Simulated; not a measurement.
# What HF and r²SCAN cost for CH5F3InN

CH5F3InN (SMILES [NH3+][In-]([F])([F])[CH2]F) has 11 atoms, and is taken here as neutral and with spin multiplicity 1. A run at the r²SCAN-D4/def2-SVP level (121 basis functions) took 1.8 s, on 2 threads of an Intel Xeon Platinum 8488C (Sapphire Rapids). Every run below took under ten seconds.

Neighbour distances include: In–F 1.99 Å, In–N 2.32 Å, In–C 2.25 Å, C–F 1.37 Å. Single points, computed with an electronic-structure code. Each one ran with 2 threads of an Intel Xeon Platinum 8488C (Sapphire Rapids).
- r²SCAN-D4 (def2-SVP, 121 functions; no search from other starts; core potential): 1.8 s; energy −585.17297 hartree, HOMO–LUMO gap 5.07 eV
- HF (STO-3G, 57 functions): 0.75 s; energy −6071.06037 hartree

No ratio is drawn from the two times, since the runs differ in settings.

The r²SCAN-D4/def2-SVP run was launched with `dft run input.yaml --threads 2 --pin off --max-ram 5220MiB --events-out events.jsonl --progress --plain --runs-dir runs`.

Each time is the wall time of a single run on a shared host, where other jobs can slow it. The times of the program are those of a development build of December 2026. Unless noted, its times include a search for a lower state from other starts. Results belong to these settings; their convergence is not shown here.
